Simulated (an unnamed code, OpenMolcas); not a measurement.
# How long does CCSD(T) take for CH4BFO2?

CH4BFO2 has 9 atoms, and is taken here with a charge of +1 and with spin multiplicity 2. A run at the CCSD(T)/def2-SVP level (90 basis functions) needed 2.8 min in the unnamed code, on 1 thread of an Arm Neoverse V1.

Neighbour distances include: C–O 1.41 Å, B–F 1.34 Å, B–O 1.34 to 1.36 Å, O–H 0.96 Å. Single points, computed with the unnamed code. Settings: def2-SVP (90 functions); unrestricted. Hardware for each run: 1 thread of an Arm Neoverse V1.

| Method | Energy (hartree) | Correlation energy (hartree) | Wall time | Notes |
| --- | --- | --- | --- | --- |
| BLYP | −315.11414 | – | 14 s |  |
| PBE | −314.83055 | – | 14 s |  |
| r²SCAN | −315.01373 | – | 27 s |  |
| HF | −313.58378 | – | 8.4 s |  |
| B3LYP | −315.17272 | – | 16 s |  |
| HSE06 | −314.81569 | – | 18 s |  |
| PBE0 | −314.82950 | – | 16 s |  |
| PBE-QIDH | −314.69696 | – | 30 s | 5 frozen orbitals |
| MP2 | −314.31566 | −0.73188 | 9.0 s | 5 frozen orbitals |
| RPA@PBE | −314.70220 | −1.19594 | 29 s | 5 frozen orbitals |
| CCSD(T) | −314.37760 | −0.79381 | 2.8 min | 5 frozen orbitals |

No ratio to PBE is drawn for the higher levels, because of different settings or searches for a lower state. MP2 gives 92 % of the correlation energy of CCSD(T).

The geometry is the same as above. Single points, run with OpenMolcas 26.06. Settings: def2-SVP (90 functions); unrestricted. Each run used 1 thread of an Intel Xeon 6975P-C (Granite Rapids).

| Method | Energy (hartree) |
| --- | --- |
| PBE | −314.83055 |
| r²SCAN | −315.01373 |
| HF | −313.58378 |
| PBE0 | −314.82950 |

The CCSD(T) run was launched with `dft run run.yaml --threads 1 --pin off --max-ram 3480MiB --events-out events.jsonl --progress --plain --runs-dir runs`.

Each time is the wall time of a single run on a host shared with other jobs, which makes it rough. The unnamed code was a development build of December 2026, and later builds may differ in speed. Unless noted, its times include a search for a lower state from other starts. The results hold for the settings shown, and need not be converged.
